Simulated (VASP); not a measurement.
# What PBE and r²SCAN cost for ThBi

The system is a crystal of composition ThBi. A run at the r²SCAN level (2 atoms, 8×8×8 k mesh) took 6.0 min in VASP, with 1 MPI rank on an Intel Xeon. Every run below took under ten minutes.

Cell: 2 atoms, space group F-43m, edges of 5.109 Å, angles of 60°, 47.14 Å³ per atom. Single points, computed with VASP 6.6.1. Settings: an 8×8×8 k mesh; no spin polarisation.

| Method | Basis | Gap (eV) | Pressure (GPa) | Wall time | Hardware |
| --- | --- | --- | --- | --- | --- |
| LDA | PAW (Bi_d, Th), 500 eV | none | −2.6 | 48 s | 1 MPI rank, AMD EPYC (Zen 5) |
| PBE | PAW (Bi_d, Th), 500 eV | none | 0.0 | 56 s | 1 MPI rank, AMD EPYC (Zen 5) |
| r²SCAN | PAW (Bi_d, Th), 800 eV | none | −0.4 | 6.0 min | 1 MPI rank, Intel Xeon |

No ratio to PBE is drawn for r²SCAN, since the runs differ in hardware and settings. The time of r²SCAN includes a first step with PBE, which took 87 s.

Each step of the r²SCAN run was launched with `mpirun -np 1 vasp_std > vasp.out`.

Each time is the wall time of a single run on a host shared with other jobs, which makes it rough. Results belong to these settings; their convergence is not shown here.
